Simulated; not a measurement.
# Timings for LiMg: PBE, CCSD(T) and more

LiMg has 2 atoms, and is taken here with a charge of +1 and with spin multiplicity 1. A run at the CCSD(T)/cc-pVQZ level (114 basis functions) took 11 s, on 1 thread of an Arm Neoverse V2. Every run below took under a minute.

No bond of normal length joins Li and Mg, which come within 3.71 Å. Single points, computed with an electronic-structure code. Settings: cc-pVQZ (114 functions). Each run used 1 thread of an Arm Neoverse V2.

| Method | Energy (hartree) | Correlation energy (hartree) | Wall time | Notes |
| --- | --- | --- | --- | --- |
| PBE | −207.23103 | – | 2.8 s | unrestricted |
| r²SCAN | −207.34392 | – | 11 s | unrestricted; also forces |
| HF | −206.87420 | – | 2.0 s | unrestricted |
| B3LYP | −207.40796 | – | 4.9 s | unrestricted |
| BHLYP | −207.38276 | – | 4.8 s | unrestricted |
| r²SCAN0 | −207.33887 | – | 11 s | unrestricted |
| B2PLYP | −207.25408 | – | 6.0 s | 6 frozen orbitals; unrestricted |
| RPA@PBE | −206.93583 | −0.06990 | 4.4 s | 6 frozen orbitals; unrestricted |
| CCSD(T) | −206.90643 | −0.03374 | 11 s | 6 frozen orbitals; also forces |

No ratio to PBE is drawn for the higher levels, because of different settings or searches for a lower state. ⟨S²⟩ of the unrestricted determinant reaches 0.30, against 0.00 for a pure spin state.

The CCSD(T) run was launched with `dft run in.yaml --threads 1 --pin off --events-out ev --progress --plain --max-ram 2393MiB`.

Each time is the wall time of a single run on a shared host, where other jobs can slow it. The program was a development build of December 2026, and later builds may differ in speed. Unless noted, its times include a search for a lower state from other starts. The results hold for the settings shown, and need not be converged.
